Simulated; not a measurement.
# C3H6N2O at 5 levels of theory: results, times and hardware

C3H6N2O (SMILES O.c1c[nH]cn1) has 12 atoms, and is taken here as neutral and with spin multiplicity 1. A geometry optimisation at the B3LYP-D4/def2-TZVPP level (270 basis functions) needed 2.6 min, on 4 threads of an Intel Xeon at 2.5 GHz (Skylake/Cascade Lake).

Neighbour distances at the start include: C–N 1.33 to 1.38 Å, C–C 1.39 Å, O–H 0.97 to 0.99 Å, N–H 1.02 Å. No bond of normal length joins H2O and C3H4N2, which come within 1.92 Å. Geometry optimisations, run with an electronic-structure code.
- PBE-D4 (def2-SVP, 114 functions): 12 s on 4 threads of an Arm Neoverse N1; energy −302.08463 hartree, dipole 4.85 D
- r²SCAN-D4 (def2-TZVPP, 270 functions): 1.9 min on 4 threads of an Intel Xeon at 2.5 GHz (Skylake/Cascade Lake); energy −302.61807 hartree, dipole 4.84 D
- HF (6-31G*, 102 functions): 23 s on 4 threads of an Arm Neoverse N1; energy −300.83643 hartree, dipole 4.70 D
- B3LYP-D4 (def2-TZVPP, 270 functions): 2.6 min on 4 threads of an Intel Xeon at 2.5 GHz (Skylake/Cascade Lake); energy −302.80068 hartree, dipole 5.25 D
- PBE0-D4 (def2-TZVPP, 270 functions): 2.0 min on 4 threads of an Arm Neoverse N1; energy −302.44498 hartree, dipole 5.22 D

No ratio to PBE-D4/def2-SVP is drawn for r²SCAN-D4/def2-TZVPP, B3LYP-D4/def2-TZVPP or PBE0-D4/def2-TZVPP, since the runs differ in hardware or settings.

The B3LYP-D4/def2-TZVPP run was launched with `dft run input.yaml --threads 4 --pin off --max-ram 10240MiB --backend cpu --events-out ev --progress --plain --runs-dir out`.

Each time is the wall time of a single run on a host shared with other jobs, which makes it rough. The program was a development build of December 2026, and later builds may differ in speed. Unless noted, its times include a search for a lower state from other starts. Results belong to these settings; their convergence is not shown here.
